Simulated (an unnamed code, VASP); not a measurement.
# WRhP3 at 2 levels of theory: results, times and hardware

The system is a crystal of composition WRhP3. A relaxation of cell and atoms at the r²SCAN+rVV10 level (5 atoms, 6×6×6 k mesh) needed 13 min in VASP, with 1 MPI rank on an AMD EPYC (Zen 5).

Starting cell: 5 atoms, space group Pm-3m, edges of 4.580 Å, angles of 90°, 19.21 Å³ per atom. Relaxation of cell and atoms, run with VASP 6.6.1. Settings: plane waves to 550 eV with PAW (P, Rh_pv, W_sv); a 6×6×6 k mesh; no spin polarisation. r²SCAN+rVV10 took 13 min with 1 MPI rank on an AMD EPYC (Zen 5). Result: relaxed volume 19.49 Å³/atom, no gap.

The time of r²SCAN+rVV10 includes a first relaxation with PBE, which took 3.8 min.

Starting cell: 5 atoms, space group Pm-3m, edges of 4.990 Å, angles of 90°, 24.86 Å³ per atom. Relaxation of cell and atoms, computed with the unnamed code. Settings: plane waves to 420 eV with PAW; a 4×4×4 k mesh; no spin polarisation; PBEsol. Result: relaxed volume 19.21 Å³/atom, no gap.

Each step of the r²SCAN+rVV10 run was launched with `mpirun -np 1 vasp_std > vasp.out`.

Times are wall-clock times, each measured once on a shared host, where other jobs can slow it. The results hold for the settings shown, and need not be converged.
